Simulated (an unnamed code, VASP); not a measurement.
# W3Ru: PBE and r²SCAN

The system is a crystal of composition W3Ru. A relaxation of cell and atoms at the r²SCAN level (4 atoms, 12×12×12 k mesh) finished in 35 s in the unnamed code, on 1 thread of an Intel Xeon 6975P-C (Granite Rapids).

Starting cell: 4 atoms, space group Fm-3m, edges of 4.430 Å, angles of 60°, 15.37 Å³ per atom. Relaxation of cell and atoms, computed with the unnamed code. Settings: plane waves to 500 eV with PAW; a 12×12×12 k mesh; no spin polarisation. r²SCAN took 35 s on 1 thread of an Intel Xeon 6975P-C (Granite Rapids). Result: relaxed volume 15.40 Å³/atom, no gap.

Starting cell: 4 atoms, space group Fm-3m, edges of 4.457 Å, angles of 60°, 15.65 Å³ per atom. Relaxation of cell and atoms, run with VASP 6.6.1. Settings: plane waves to 500 eV with PAW (Ru_pv, W_sv); a 12×12×12 k mesh; no spin polarisation; PBE. Result: relaxed volume 15.68 Å³/atom, no gap.

The r²SCAN run was launched with `dft run input.yaml --threads 1 --pin off --max-ram 2560MiB --backend cpu --events-out ev --progress --plain --runs-dir out`.

Each time is the wall time of a single run on a host shared with other jobs, which makes it rough. The times of the unnamed code are those of a development build of December 2026. The results hold for the settings shown, and need not be converged.
